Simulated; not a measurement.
# What PBE and CCSDT(Q) cost for CGaN

CGaN has 3 atoms, and is taken here as neutral and with spin multiplicity 3, which need not be its ground state. A run at the CCSDT(Q)/cc-pVDZ level (55 basis functions) needed 5.5 s, on one NVIDIA H100 GPU and 2 threads of an AMD EPYC 7R13 (Zen 3).

Neighbour distances: Ga–C 2.08 Å, C–N 1.16 Å. Single points, run with an electronic-structure code. Settings: cc-pVDZ (55 functions); unrestricted.

| Method | Energy (hartree) | Correlation energy (hartree) | Wall time | Hardware | Notes |
| --- | --- | --- | --- | --- | --- |
| PBE | −2017.15916 | – | 4.0 s | 1 thread, AMD EPYC 7R13 (Zen 3) |  |
| r²SCAN | −2017.49421 | – | 3.9 s | 1 thread, AMD EPYC 7R13 (Zen 3) |  |
| HF | −2015.45883 | – | 2.0 s | 1 thread, AMD EPYC 7R13 (Zen 3) |  |
| B3LYP | −2017.60514 | – | 2.1 s | 1 thread, AMD EPYC 7R13 (Zen 3) |  |
| PBE0 | −2017.19460 | – | 2.9 s | 1 thread, AMD EPYC 7R13 (Zen 3) |  |
| ωB97M-V | −2017.43058 | – | 6.0 s | 1 thread, AMD EPYC 7R13 (Zen 3) |  |
| B2PLYP | −2017.06007 | – | 3.3 s | 1 thread, AMD EPYC 7R13 (Zen 3) | 16 frozen orbitals |
| RPA@PBE | −2015.89776 | −0.49294 | 5.5 s | 1 thread, AMD EPYC 7R13 (Zen 3) | 16 frozen orbitals |
| CCSD(T) | −2015.78258 | −0.32375 | 12 s | 1 thread, AMD EPYC 7R13 (Zen 3) | 16 frozen orbitals |
| CCSDT(Q) | −2015.78502 | −0.32618 | 5.5 s | 1 × NVIDIA H100 + 2 threads, AMD EPYC 7R13 (Zen 3) | 16 frozen orbitals |

No ratio to PBE is drawn for the higher levels, because of different hardware or searches for a lower state. CCSDT(Q) lies 2.44 millihartree below CCSD(T).

The CCSDT(Q) run was launched with `dft run in.yaml --threads 2 --pin off --events-out ev --progress --plain --max-ram 23808MiB --backend cuda --devices 0, --max-vram 18GiB`.

Times are wall-clock times, each measured once on a host shared with other jobs, which makes it rough. Other jobs may have used the GPU too. The times of the program are those of a development build of December 2026. Unless noted, its times include a search for a lower state from other starts. Results belong to these settings; their convergence is not shown here.
